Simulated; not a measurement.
C2H8AlP: results and run times by method

C2H8AlP has 12 atoms, and is taken here as neutral and with spin multiplicity 3, which need not be its ground state. A run at the PBE0-D4/def2-TZVP level (184 basis functions) took 5.5 s, on 4 threads of an Arm Neoverse V1.

Neighbour distances: Al–P 2.34 Å, Al–C 1.96 Å, P–H 1.43 Å, C–H 1.10 to 1.11 Å. Single points, run with an electronic-structure code. Settings: def2-TZVP (184 functions); unrestricted; no search from other starts. Hardware for each run: 4 threads of an Arm Neoverse V1.

Method     Energy (hartree)  Wall time  Notes
PBE-D4     −664.31751        3.7 s      started from an earlier run
r²SCAN-D4  −664.62278        8.0 s      started from an earlier run
PBE0-D4    −664.38174        5.5 s

No ratio to PBE-D4 is drawn for r²SCAN-D4 or PBE0-D4, because of different settings or a start from an earlier run.

The PBE0-D4 run was launched with:
    dft run in.yaml --threads 4 --pin off --events-out ev --progress --plain --max-ram 3916MiB

Each time is the wall time of a single run on a shared host, where other jobs can slow it. The program was a development build of December 2026, and later builds may differ in speed. The results hold for the settings shown, and need not be converged.
